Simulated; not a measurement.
# How long does HSE06 take for LiSi47C47?

The system is a supercell of composition LiSi47C47. A run at the HSE06 level (95 atoms, 1×1×1 shifted k mesh) took 49 s, on one NVIDIA H100 GPU and 4 threads of an AMD EPYC 7R13 (Zen 3), building on an earlier run. Every run below took under a minute.

Cell: 95 atoms, edges of 10.718, 10.718 and 10.129 Å, angles of 90°, 90° and 120°, 10.61 Å³ per atom. Single points with forces, computed with an electronic-structure code. Settings: spin-polarised; total moment held. Each run used one NVIDIA H100 GPU and 4 threads of an AMD EPYC 7R13 (Zen 3).

| Method | Basis | k mesh | Gap (eV) | Largest force (eV/Å) | Net moment (μB) | Wall time | Notes |
| --- | --- | --- | --- | --- | --- | --- | --- |
| PBE | PAW, 420 eV | 2×2×2 shifted | 0.15 | 0.061 | 1.00 | 17 s | started from an earlier run; also populations, field gradients and analysis of states |
| r²SCAN | PAW, 500 eV | 1×1×1 shifted | 0.40 | 0.259 | 1.00 | 13 s |  |
| HSE06 | PAW, 420 eV | 1×1×1 shifted | – | 0.454 | – | 49 s | started from an earlier run; also populations, field gradients and analysis of states |

No ratio to PBE is drawn for r²SCAN or HSE06, since the runs differ in settings. At one k point in this cell, the results of HSE06 may be off.

Times are wall-clock times, each measured once on a host shared with other jobs, which makes it rough. Other jobs may have used the GPU too. The program was a development build of December 2026, and later builds may differ in speed. With spin, its times can include a search for a lower state. Gaps lie between the cell's highest filled and lowest empty level on the k mesh. The results hold for the settings shown, and need not be converged.
